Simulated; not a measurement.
# What PBE and r²SCAN cost for Sn3Ge

The system is a crystal of composition Sn3Ge. A run at the r²SCAN level (8 atoms, 8×8×8 k mesh) took 2.7 min, on 1 thread of an Intel Xeon at 2.7 GHz. Every run below took under ten minutes.

Cell: 8 atoms, space group I-42d, edges of 7.865 Å, angles of 131.6°, 131.6° and 70.8°, 33.25 Å³ per atom. Single points with forces and stress, run with an electronic-structure code. Settings: an 8×8×8 k mesh; no spin polarisation. Each one ran with 1 thread of an Intel Xeon at 2.7 GHz.

| Method | Basis | Gap (eV) | Pressure (GPa) | Largest force (eV/Å) | Wall time | Notes |
| --- | --- | --- | --- | --- | --- | --- |
| PBE | PAW, 420 eV | none | 0.0 | 0.006 | 8.4 min | also bands on a path, DOS, Bader charges and populations |
| r²SCAN | PAW, 500 eV | none | −1.8 | 0.007 | 2.7 min |  |

No cost ratio is given, since the runs differ in settings.

The r²SCAN run was launched with `dft run input.yaml --threads 1 --pin off --max-ram 2560MiB --backend cpu --events-out ev --progress --plain --runs-dir out`.

Times are wall-clock times, each measured once on a shared host, where other jobs can slow it. The times of the program are those of a development build of December 2026. Results belong to these settings; their convergence is not shown here.
